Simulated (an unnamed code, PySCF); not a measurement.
# The cost of calculations on C3H6S

C3H6S (SMILES CC(C)=S) has 10 atoms, and is taken here as neutral and with spin multiplicity 1.

Neighbour distances: C–S 1.63 Å, C–C 1.50 Å, C–H 1.10 Å. Single points, run with PySCF 2.14.0 (with in-house routines). Settings: density fitting.

| Method | Basis | Energy (hartree) | HOMO–LUMO gap (eV) | Dipole (D) | Wall time | Hardware |
| --- | --- | --- | --- | --- | --- | --- |
| BLYP-D3(BJ) | def2-TZVP (166 functions) | −516.11263 | 2.22 | 2.73 | 10 s | 1 thread, Arm Neoverse V1 |
| PBE-D3(BJ) | def2-TZVP (166 functions) | −515.83352 | 2.22 | 2.80 | 10 s | 1 thread, Arm Neoverse V1 |
| TPSS-D3(BJ) | def2-TZVP (166 functions) | −516.21860 | 2.41 | 2.84 | 17 s | 1 thread, Arm Neoverse V1 |
| HF | def2-TZVP (166 functions) | −514.66485 | 10.95 | 3.25 | 1.4 s | 1 thread, Arm Neoverse V1 |
| B97-2 | def2-TZVP (166 functions) | −516.14930 | 4.08 | 2.89 | 4.4 s | 1 thread, Arm Neoverse V1 |
| PBE0-D3(BJ) | def2-TZVP (166 functions) | −515.88114 | 4.38 | 2.90 | 4.8 s | 1 thread, Arm Neoverse V1 |
| PBE0-D3(BJ) | def2-TZVPP (219 functions) | −515.88313 | 4.38 | 2.90 | 7.2 s | 1 thread, Arm Neoverse V2 |
| ωB97X-D3(BJ) | def2-TZVP (166 functions) | −516.23926 | 8.96 | 2.92 | 5.0 s | 1 thread, Arm Neoverse V1 |

With matching settings and hardware, PBE0-D3(BJ)/def2-TZVP took about 0.46 times as long as PBE-D3(BJ)/def2-TZVP. A ratio under one can come from fewer iterations or a quieter host. No ratio to PBE-D3(BJ)/def2-TZVP is drawn for TPSS-D3(BJ)/def2-TZVP or PBE0-D3(BJ)/def2-TZVPP, since the runs differ in hardware or settings.

Neighbour distances: C–S 1.63 Å, C–C 1.50 Å, C–H 1.10 Å. Single points, computed with the unnamed code. Each one ran with 1 thread of an AMD EPYC 9R14 (Zen 4).

| Method | Basis | Energy (hartree) | Correlation energy (hartree) | HOMO–LUMO gap (eV) | Dipole (D) | Notes |
| --- | --- | --- | --- | --- | --- | --- |
| PBE0 | def2-TZVPD (211 functions) | −515.87545 | – | 4.34 | 2.98 | also forces |
| MP2 | def2-TZVPP (219 functions) | −515.35070 | −0.68406 | – | – | 8 frozen orbitals |
| CCSD(T) | def2-SVP (90 functions) | −515.02099 | −0.62175 | – | – | 8 frozen orbitals |

No ratio to PBE0/def2-TZVPD is drawn for MP2/def2-TZVPP or CCSD(T)/def2-SVP, since the runs differ in settings.

The CCSD(T)/def2-SVP run was launched with `dft run input.yaml --threads 1 --pin off --max-ram 2610MiB --events-out events.jsonl --progress --plain --runs-dir runs`.

Each time is the wall time of a single run on a shared host, where other jobs can slow it. Results belong to these settings; their convergence is not shown here.
